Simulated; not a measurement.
Ge2H7SF: results and run times by method

Ge2H7SF has 11 atoms, and is taken here as neutral and with spin multiplicity 1. A geometry optimisation at the BHLYP/def2-SVP level (131 basis functions) needed 79 s, on 4 threads of an Intel Xeon Platinum 8259CL (Cascade Lake). Every run below took under five minutes.

Neighbour distances at the start: Ge–Ge 2.41 Å, Ge–F 1.75 Å, Ge–H 1.53 Å, S–H 1.34 to 1.37 Å. No bond of normal length joins Ge2H5F and H2S, which come within 2.45 Å. Geometry optimisation, run with an electronic-structure code. Settings: def2-SVP (131 functions). BHLYP took 79 s on 4 threads of an Intel Xeon Platinum 8259CL (Cascade Lake). Result: energy −4655.45954 hartree, dipole 3.71 D.

Neighbour distances at the start: Ge–Ge 2.46 Å, Ge–F 1.72 Å, Ge–H 1.53 to 1.54 Å, S–H 1.34 to 1.37 Å. No bond of normal length joins Ge2H5F and H2S, which come within 2.13 Å. Geometry optimisation, run with an electronic-structure code. Settings: def2-SVP (131 functions). HF took 33 s on 4 threads of an Intel Xeon 6975P-C (Granite Rapids). Result: energy −4651.07536 hartree, dipole 2.60 D.

The BHLYP run was launched with:
    dft run input.yaml --threads 4 --pin off --max-ram 5120MiB --backend cpu --events-out ev --progress --plain --runs-dir out

Times are wall-clock times, each measured once on a shared host, where other jobs can slow it. The times of the program are those of a development build of December 2026. Unless noted, its times include a search for a lower state from other starts. Results belong to these settings; their convergence is not shown here.
